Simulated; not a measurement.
# What PBE and r²SCAN cost for Ru3Al2B

The system is a crystal of composition Ru3Al2B. A relaxation of cell and atoms at the r²SCAN level (6 atoms, 12×12×8 k mesh) needed 1.8 min, on 1 thread of an Intel Xeon 6975P-C (Granite Rapids). Every run below took under five minutes.

Starting cell: 6 atoms, space group P-3m1, edges of 4.076, 4.076 and 4.992 Å, angles of 90°, 90° and 120°, 11.97 Å³ per atom. Relaxation of cell and atoms, run with an electronic-structure code. Settings: plane waves to 500 eV with PAW; a 12×12×8 k mesh; no spin polarisation. r²SCAN took 1.8 min on 1 thread of an Intel Xeon 6975P-C (Granite Rapids). Result: relaxed volume 12.06 Å³/atom, no gap.

Starting cell: 6 atoms, space group P-3m1, edges of 4.102, 4.102 and 5.024 Å, angles of 90°, 90° and 120°, 12.20 Å³ per atom. Relaxation of cell and atoms, computed with an electronic-structure code. Settings: plane waves to 420 eV with PAW; a 12×12×8 k mesh; no spin polarisation. PBE took 84 s on 1 thread of an AMD EPYC 7R43 (Zen 3). Result: relaxed volume 12.31 Å³/atom, no gap.

The r²SCAN run was launched with `dft run input.yaml --threads 1 --pin off --max-ram 2560MiB --backend cpu --events-out ev --progress --plain --runs-dir out`.

Each time is the wall time of a single run on a shared host, where other jobs can slow it. The times of the program are those of a development build of December 2026. The results hold for the settings shown, and need not be converged.
